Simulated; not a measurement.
# How long does PBE0 take for C2H12Si4?

C2H12Si4 (SMILES C1[SiH2]C[SiH2][SiH2][SiH2]1) has 18 atoms, and is taken here as neutral and with spin multiplicity 3, which need not be its ground state. A run at the PBE0/def2-SVPD level (232 basis functions) took 53 s, on 4 threads of an Arm Neoverse V1. Every run below took under a minute.

Neighbour distances: Si–Si 2.37 Å, Si–C 1.90 Å, Si–H 1.50 Å, C–H 1.10 Å. Single point, computed with an electronic-structure code. Settings: def2-SVPD (232 functions); unrestricted. PBE0 took 53 s on 4 threads of an Arm Neoverse V1. Result: energy −1240.22707 hartree.

Another geometry was used too. Neighbour distances: Si–Si 2.32 Å, Si–C 1.90 to 1.91 Å, Si–H 1.47 Å, C–H 1.09 Å. Single point, computed with an electronic-structure code. Settings: def2-SVP (160 functions); unrestricted; no search from other starts. r²SCAN-D4 took 9.6 s on 4 threads of an Arm Neoverse V1. Result: energy −1240.64486 hartree.

The PBE0/def2-SVPD run was launched with `dft run input.yaml --threads 4 --pin off --max-ram 7830MiB --events-out events.jsonl --progress --plain --runs-dir runs`.

Times are wall-clock times, each measured once on a shared host, where other jobs can slow it. The times of the program are those of a development build of December 2026. Unless noted, its times include a search for a lower state from other starts. The results hold for the settings shown, and need not be converged.
